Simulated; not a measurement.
# How long does CCSD(T) take for GaHCl2?

GaHCl2 has 4 atoms, and is taken here as neutral and with spin multiplicity 1. A run at the CCSD(T)/def2-TZVPP level (146 basis functions) needed 8.5 s, on 2 threads of an Intel Xeon 6975P-C (Granite Rapids).

Neighbour distances: Ga–Cl 2.28 Å, Cl–H 1.30 Å. No bond of normal length joins GaCl and HCl, which come within 2.30 Å. Single points, run with an electronic-structure code. Each run used 2 threads of an Intel Xeon 6975P-C (Granite Rapids).

| Method | Basis | Energy (hartree) | Correlation energy (hartree) | HOMO–LUMO gap (eV) | Wall time | Notes |
| --- | --- | --- | --- | --- | --- | --- |
| BLYP-D4 | def2-TZVPP (146 functions) | −2846.03961 | – | – | 1.0 s |  |
| PBE-D4 | def2-TZVPP (146 functions) | −2845.29548 | – | – | 0.90 s |  |
| B97M-V | def2-TZVPP (146 functions) | −2845.34709 | – | – | 3.8 s |  |
| r²SCAN-D4 | def2-TZVPP (146 functions) | −2845.88212 | – | – | 2.1 s |  |
| HF | STO-3G (37 functions) | −2810.61207 | – | – | 0.45 s |  |
| B3LYP-D4 | def2-TZVPP (146 functions) | −2846.05019 | – | – | 1.6 s |  |
| PBE0-D4 | def2-TZVPP (146 functions) | −2845.40310 | – | 5.80 | 1.6 s |  |
| ωB97M-V | def2-TZVPP (146 functions) | −2845.80784 | – | – | 4.0 s |  |
| PBE-QIDH | def2-TZVPP (146 functions) | −2844.88953 | – | – | 2.4 s | 19 frozen orbitals |
| MP2 | def2-QZVPP (259 functions) | −2843.88293 | −0.88679 | – | 7.5 s | 19 frozen orbitals |
| RPA@PBE | def2-TZVPP (146 functions) | −2843.84338 | −0.96244 | – | 1.8 s | 19 frozen orbitals |
| CCSD(T) | def2-TZVPP (146 functions) | −2843.58732 | −0.65661 | – | 8.5 s | 19 frozen orbitals |

At the same numerical settings on the same kind of machine, PBE-QIDH/def2-TZVPP took about 2.4 times as long as BLYP-D4/def2-TZVPP, RPA@PBE/def2-TZVPP about 1.8 times and CCSD(T)/def2-TZVPP about 8.5 times. No ratio to BLYP-D4/def2-TZVPP is drawn for MP2/def2-QZVPP, since the runs differ in settings.

The CCSD(T)/def2-TZVPP run was launched with `dft run in.yaml --threads 2 --pin off --events-out ev --progress --plain --max-ram 4352MiB`.

Times are wall-clock times, each measured once on a host shared with other jobs, which makes it rough. The times of the program are those of a development build of December 2026. Unless noted, its times include a search for a lower state from other starts. The results hold for the settings shown, and need not be converged.
